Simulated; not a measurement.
What PBE and CCSD(T) cost for C3H9NSi

C3H9NSi (SMILES CC(=N)C[SiH3]) has 14 atoms, and is taken here as neutral and with spin multiplicity 1. A run at the CCSD(T)/def2-TZVPP level (292 basis functions) finished in 5.3 min, on 4 threads of an Arm Neoverse V1. Every run below took under ten minutes.

Neighbour distances include: Si–C 1.89 Å, C–N 1.27 Å, C–C 1.50 Å, Si–H 1.48 to 1.49 Å. Single points, run with an electronic-structure code. Each one ran with 4 threads of an Arm Neoverse V1.

Method     Basis                       Energy (hartree)  Correlation energy (hartree)  HOMO–LUMO gap (eV)  Dipole (D)  Wall time  Notes
PBE-D4     def2-TZVPP (292 functions)  −463.66416        –                             4.83                2.25        3.8 s      also forces
r²SCAN-D4  def2-TZVPP (292 functions)  −463.91084        –                             5.39                2.33        7.5 s      also forces
PBE0-D4    def2-TZVPP (292 functions)  −463.71479        –                             7.43                –           5.5 s
ωB97M-V    def2-TZVPP (292 functions)  −463.92838        –                             11.87               2.34        18 s       also forces
ωB97X-V    def2-TZVPP (292 functions)  −463.94615        –                             12.16               –           12 s
B2PLYP     def2-TZVPP (292 functions)  −463.76253        –                             –                   –           9.5 s      9 frozen orbitals
MP2        def2-QZVPP (568 functions)  −463.20686        −0.89753                      –                   –           54 s       9 frozen orbitals
CCSD(T)    def2-TZVPP (292 functions)  −463.22564        −0.93351                      –                   –           5.3 min    9 frozen orbitals

On like hardware and at like settings, r²SCAN-D4/def2-TZVPP took about 2.0 times as long as PBE-D4/def2-TZVPP, and ωB97M-V/def2-TZVPP about 4.6 times. No ratio to PBE-D4/def2-TZVPP is drawn for the other higher levels, since the runs differ in settings.

The CCSD(T)/def2-TZVPP run was launched with:
    dft run in.yaml --threads 4 --pin off --events-out ev --progress --plain --max-ram 10444MiB

Times are wall-clock times, each measured once on a host shared with other jobs, which makes it rough. The times of the program are those of a development build of December 2026. Unless noted, its times include a search for a lower state from other starts. Results belong to these settings; their convergence is not shown here.
